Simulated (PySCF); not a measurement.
# Timings for C5H4S: HCTH407, PBE0 and more

C5H4S (SMILES C#CC(=S)C=C) has 10 atoms, and is taken here as neutral and with spin multiplicity 1. An NMR calculation at the PBE0/pcSseg-1 level (129 basis functions) needed 11 s in PySCF, on 1 thread of an Arm Neoverse V2. Every run below took under a minute.

Neighbour distances: C–S 1.65 Å, C–C 1.20 to 1.44 Å, C–H 1.05 to 1.08 Å. NMR calculations, run with PySCF 2.14.0 (with in-house routines). Settings: density fitting. Each run used 1 thread of an Arm Neoverse V2.
- HCTH407 (6-311G**, 140 functions): 14 s; mean C shielding 53.9 ppm, mean H shielding 26.11 ppm, HOMO–LUMO gap 1.56 eV
- OLYP (IGLO-II, 169 functions; continuum solvent, chloroform; also field gradients and a triplet excitation): 12 s; mean C shielding 51.7 ppm, mean H shielding 25.97 ppm, HOMO–LUMO gap 1.62 eV
- PBE0 (pcSseg-1, 129 functions; also field gradients and a triplet excitation): 11 s; mean C shielding 44.8 ppm, mean H shielding 25.61 ppm, HOMO–LUMO gap 3.49 eV

No ratio to HCTH407/6-311G** is drawn for PBE0/pcSseg-1, since the runs differ in settings.

Times are wall-clock times, each measured once on a host shared with other jobs, which makes it rough. Results belong to these settings; their convergence is not shown here.
